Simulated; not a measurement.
How long does CCSD(T) take for CTa?

CTa has 2 atoms, and is taken here as neutral and with spin multiplicity 2. A run at the CCSD(T)/def2-TZVPP level (87 basis functions) took 55 s, on 1 thread of an AMD EPYC 7R13 (Zen 3). Every run below took under five minutes.

Neighbour distances: Ta–C 1.76 Å. Single points, computed with an electronic-structure code. Settings: core potential.

Method   Basis                       Energy (hartree)  Correlation energy (hartree)  Wall time  Hardware                                            Notes
PBE      def2-TZVPP (87 functions)   −94.86874         –                             18 s       1 thread, AMD EPYC 7R13 (Zen 3)                     unrestricted
r²SCAN   def2-TZVPP (87 functions)   −94.88514         –                             50 s       1 thread, AMD EPYC 7R13 (Zen 3)                     unrestricted
HF       def2-TZVPP (87 functions)   −94.05662         –                             15 s       1 thread, AMD EPYC 7R13 (Zen 3)                     unrestricted
B3LYP    def2-TZVPP (87 functions)   −94.90334         –                             9.5 s      1 thread, AMD EPYC 7R13 (Zen 3)                     unrestricted
PBE0     def2-TZVPP (87 functions)   −94.81772         –                             17 s       1 thread, AMD EPYC 7R13 (Zen 3)                     unrestricted
ωB97M-V  def2-TZVPP (87 functions)   −94.77476         –                             27 s       1 thread, AMD EPYC 7R13 (Zen 3)                     unrestricted
B2PLYP   def2-TZVPP (87 functions)   −94.67104         –                             19 s       1 thread, AMD EPYC 7R13 (Zen 3)                     5 frozen orbitals; unrestricted
B2PLYP   def2-QZVPP (138 functions)  −94.67834         –                             13 s       1 × NVIDIA H100 + 2 threads, AMD EPYC 7R13 (Zen 3)  5 frozen orbitals; unrestricted
RPA@PBE  def2-TZVPP (87 functions)   −94.46747         −0.45724                      26 s       1 thread, AMD EPYC 7R13 (Zen 3)                     5 frozen orbitals; unrestricted
CCSD(T)  def2-TZVPP (87 functions)   −94.33808         −0.31799                      55 s       1 thread, AMD EPYC 7R13 (Zen 3)                     5 frozen orbitals; restricted open-shell

No ratio to PBE/def2-TZVPP is drawn for the higher levels, because of different hardware or settings or searches for a lower state. ⟨S²⟩ of the unrestricted determinant reaches 2.55, against 0.75 for a pure spin state. The T1 diagnostic reaches 0.085, so coupled cluster is less dependable here than usual. A busy host probably lengthened the run of B2PLYP/def2-QZVPP.

Neighbour distances at the start: Ta–C 1.74 Å. Geometry optimisations, run with an electronic-structure code. Settings: def2-TZVPP (87 functions); unrestricted; core potential. Each run used 2 threads of an Arm Neoverse V2.

Method     Energy (hartree)  Dipole (D)  Wall time  Notes
PBE-D4     −94.87029         3.21        28 s
r²SCAN-D4  −94.88541         3.49        73 s
B3LYP-D4   −94.90601         3.28        15 s
B2PLYP     −94.74257         –           63 s       1 frozen orbital

No ratio to PBE-D4 is drawn for r²SCAN-D4, B3LYP-D4 or B2PLYP, because of possibly different numbers of steps. ⟨S²⟩ of the unrestricted determinant reaches 1.57, against 0.75 for a pure spin state.

Another geometry was used too. Neighbour distances: Ta–C 1.75 Å. Single points, run with an electronic-structure code. Settings: core potential.

Method  Basis                      Energy (hartree)  Correlation energy (hartree)  Wall time  Hardware                         Notes
PBE     def2-TZVPP (87 functions)  −94.86863         –                             19 s       1 thread, AMD EPYC 7R13 (Zen 3)  unrestricted
MP2     def2-mTZVP (55 functions)  −94.23715         −0.23977                      2.8 s      1 thread, Arm Neoverse V1        5 frozen orbitals; restricted open-shell; density fitting

No cost ratio is given, since the runs differ in hardware and settings. ⟨S²⟩ of the unrestricted determinant reaches 1.28, against 0.75 for a pure spin state.

The CCSD(T)/def2-TZVPP run was launched with:
    dft run in.yaml --threads 1 --pin off --events-out ev --progress --plain --max-ram 4096MiB --backend cpu

Times are wall-clock times, each measured once on a host shared with other jobs, which makes it rough. Other jobs may have used the GPU too. The times of the program are those of a development build of December 2026. Unless noted, its times include a search for a lower state from other starts. Results belong to these settings; their convergence is not shown here.
